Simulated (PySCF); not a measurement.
# How long does PBE0 take for C5H9NS?

C5H9NS (SMILES NC(=S)CC1CC1) has 16 atoms, and is taken here as neutral and with spin multiplicity 1. An NMR calculation at the PBE0/pcSseg-1 level (171 basis functions) finished in 20 s in PySCF, on 1 thread of an Arm Neoverse V2.

Neighbour distances include: C–S 1.64 Å, C–N 1.34 Å, C–C 1.50 to 1.51 Å, N–H 1.01 Å. NMR calculations with field gradients, run with PySCF 2.14.0 (with in-house routines). Settings: pcSseg-1 (171 functions); density fitting. Each run used 1 thread of an Arm Neoverse V2.

| Method | Mean C shielding (ppm) | Mean H shielding (ppm) | HOMO–LUMO gap (eV) | Wall time |
| --- | --- | --- | --- | --- |
| CAM-B3LYP | 125.0 | 29.48 | 7.69 | 26 s |
| PBE0 | 129.1 | 29.38 | 5.24 | 20 s |

No cost ratio is given, since the runs differ in settings.

Each time is the wall time of a single run on a shared host, where other jobs can slow it. Results belong to these settings; their convergence is not shown here.
